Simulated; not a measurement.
# C3H10OSi2: results and run times by method

C3H10OSi2 (SMILES C[SiH]([SiH3])CC=O) has 16 atoms, and is taken here as neutral and with spin multiplicity 1. A run at the CCSD(T)/def2-SVP level (142 basis functions) needed 13 s, on 2 threads of an Intel Xeon 6975P-C (Granite Rapids). Every run below took under a minute.

Neighbour distances include: Si–Si 2.35 Å, Si–C 1.89 to 1.92 Å, C–O 1.21 Å, C–C 1.50 Å. Single points, computed with an electronic-structure code. Hardware for each run: 2 threads of an Intel Xeon 6975P-C (Granite Rapids).

| Method | Basis | Energy (hartree) | Correlation energy (hartree) | Wall time | Notes |
| --- | --- | --- | --- | --- | --- |
| MP2 | def2-TZVPP (348 functions) | −773.24427 | −0.99124 | 9.9 s | 14 frozen orbitals |
| CCSD(T) | def2-SVP (142 functions) | −772.73001 | −0.90387 | 13 s | 14 frozen orbitals |

No ratio is drawn from the two times, since the runs differ in settings.

Another geometry was used too. Neighbour distances include: Si–Si 2.32 Å, Si–C 1.91 to 1.95 Å, C–O 1.21 Å, C–C 1.46 Å. Single point, run with an electronic-structure code. Settings: def2-SVP (142 functions); no search from other starts. r²SCAN-D4 took 1.6 s on 2 threads of an Intel Xeon 6975P-C (Granite Rapids). Result: energy −774.04688 hartree, HOMO–LUMO gap 4.43 eV.

The CCSD(T)/def2-SVP run was launched with `dft run input.yaml --threads 2 --pin off --max-ram 5220MiB --events-out events.jsonl --progress --plain --runs-dir runs`.

Each time is the wall time of a single run on a shared host, where other jobs can slow it. The program was a development build of December 2026, and later builds may differ in speed. Unless noted, its times include a search for a lower state from other starts. Results belong to these settings; their convergence is not shown here.
